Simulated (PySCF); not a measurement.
# Timings for C8H6FO: PBE and PBE0

C8H6FO (SMILES [O+]#Cc1cccc(CF)c1) has 16 atoms, and is taken here with a charge of +1 and with spin multiplicity 1. A TDDFT calculation at the PBE0/def2-SVPD level (254 basis functions) needed 60 s in PySCF, on 1 thread of an Arm Neoverse V2. Every run below took under five minutes.

Neighbour distances: C–F 1.36 Å, C–O 1.12 Å, C–C 1.36 to 1.50 Å, C–H 1.08 to 1.10 Å. TDDFT calculations with polarisability, computed with PySCF 2.14.0 (with in-house routines). Settings: density fitting. Hardware for each run: 1 thread of an Arm Neoverse V2.
- PBE (MINI, 56 functions; 6 singlets and 5 triplets; continuum solvent, benzene): 13 s; lowest singlet excitation 1.03 eV, HOMO–LUMO gap 0.86 eV
- PBE0 (def2-SVPD, 254 functions; 6 singlets and 2 triplets; also fields on a grid): 60 s; lowest singlet excitation 3.91 eV, HOMO–LUMO gap 4.66 eV

No cost ratio is given, since the runs differ in settings.

Times are wall-clock times, each measured once on a shared host, where other jobs can slow it. The results hold for the settings shown, and need not be converged.
